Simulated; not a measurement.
# The cost of calculations on C6H10BF

C6H10BF (SMILES FC1CBC2CC1C2) has 18 atoms, and is taken here as neutral and with spin multiplicity 1. A run at the r²SCAN-D4/def2-SVP level (162 basis functions) took 1.9 s, on 4 threads of an Arm Neoverse V2. Every run below took under ten seconds.

Neighbour distances include: C–F 1.39 Å, C–C 1.53 to 1.56 Å, B–C 1.57 to 1.58 Å, C–H 1.09 to 1.10 Å. Single points, computed with an electronic-structure code. Each run used 4 threads of an Arm Neoverse V2.

| Method | Basis | Energy (hartree) | Wall time | Notes |
| --- | --- | --- | --- | --- |
| r²SCAN-D4 | def2-SVP (162 functions) | −358.84444 | 1.9 s | no search from other starts |
| HF | STO-3G (50 functions) | −352.68598 | 0.20 s |  |

No cost ratio is given, since the runs differ in settings.

The r²SCAN-D4/def2-SVP run was launched with `dft run input.yaml --threads 4 --pin off --max-ram 7830MiB --events-out events.jsonl --progress --plain --runs-dir runs`.

Times are wall-clock times, each measured once on a shared host, where other jobs can slow it. The times of the program are those of a development build of December 2026. Unless noted, its times include a search for a lower state from other starts. Results belong to these settings; their convergence is not shown here.
